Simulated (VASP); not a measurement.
# Timings for Al31N31: PBEsol and r²SCAN

The system is a supercell of composition Al31N31. A run at the r²SCAN level (62 atoms, 1×1×1 shifted k mesh) finished in 8.7 min in VASP, with 1 MPI rank on an AMD EPYC 9R45 (Zen 5). Every run below took under ten minutes.

Cell: 62 atoms, edges of 8.755 Å, angles of 90°, 10.83 Å³ per atom. Single points with forces and stress, computed with VASP 6.6.1. Settings: a 1×1×1 shifted k mesh; no spin polarisation; symmetry off. Each run used 1 MPI rank on an AMD EPYC 9R45 (Zen 5).

| Method | Basis | Gap (eV) | Pressure (GPa) | Largest force (eV/Å) | Wall time | Notes |
| --- | --- | --- | --- | --- | --- | --- |
| PBEsol | PAW (Al, N), 520 eV | – | 2.0 | 0.051 | 2.6 min |  |
| r²SCAN | PAW (Al, N), 580 eV | 0.75 | 0.7 | 0.175 | 8.7 min | also fields on a grid |

No cost ratio is given, since the runs differ in settings. The time of r²SCAN includes a first step with PBE, which took 2.4 min.

Each step of the r²SCAN run was launched with `mpirun -np 1 vasp_std > vasp.out`.

Each time is the wall time of a single run on a host shared with other jobs, which makes it rough. Gaps lie between the cell's highest filled and lowest empty level on the k mesh. The 1×1×1 mesh is coarse, and a denser one would cost more. The results hold for the settings shown, and need not be converged.
